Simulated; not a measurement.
# GaPNH4F: results and run times by method

GaPNH4F has 8 atoms, and is taken here as neutral and with spin multiplicity 1. A run at the r²SCAN-D4/def2-SVP level (98 basis functions) took 1.6 s, on 2 threads of an Arm Neoverse V2. Every run below took under ten seconds.

Neighbour distances include: Ga–P 2.76 Å, Ga–F 2.13 Å, Ga–N 1.97 Å, P–F 1.95 Å. Single points, run with an electronic-structure code. Each run used 2 threads of an Arm Neoverse V2.
- r²SCAN-D4 (def2-SVP, 98 functions; no search from other starts): 1.6 s; energy −2422.64740 hartree
- HF (STO-3G, 41 functions): 0.18 s; energy −2391.88700 hartree

No ratio is drawn from the two times, since the runs differ in settings.

The r²SCAN-D4/def2-SVP run was launched with `dft run input.yaml --threads 2 --pin off --max-ram 4350MiB --events-out events.jsonl --progress --plain --runs-dir runs`.

Each time is the wall time of a single run on a shared host, where other jobs can slow it. The times of the program are those of a development build of December 2026. Unless noted, its times include a search for a lower state from other starts. Results belong to these settings; their convergence is not shown here.
